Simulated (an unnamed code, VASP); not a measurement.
Np at 2 levels of theory: results, times and hardware

The system is a crystal of composition Np. A relaxation at fixed volume at the r²SCAN level (8 atoms, 4×6×6 k mesh) finished in 6.6 min in the unnamed code, on 8 threads of an Arm Neoverse N1.

Starting cell: 8 atoms, space group Pnma, edges of 6.588, 4.679 and 4.790 Å, angles of 90°, 18.46 Å³ per atom. Relaxation at fixed volume, run with the unnamed code. Settings: plane waves to 600 eV with PAW; a 4×6×6 k mesh; no spin polarisation. r²SCAN took 6.6 min on 8 threads of an Arm Neoverse N1. Result: no gap.

The cell is the same as at the start above. Single point with forces and stress, computed with VASP 6.6.1. Settings: plane waves to 500 eV with PAW (Np); a 4×4×4 k mesh; no spin polarisation; PBE. Result: no gap, pressure 0.2 GPa, largest force 0.109 eV/Å.

The r²SCAN run was launched with:
    dft run input.yaml --threads 8 --pin off --max-ram 16384MiB --backend cpu --events-out ev --progress --plain --runs-dir out

Each time is the wall time of a single run on a shared host, where other jobs can slow it. The unnamed code was a development build of December 2026, and later builds may differ in speed. The results hold for the settings shown, and need not be converged.
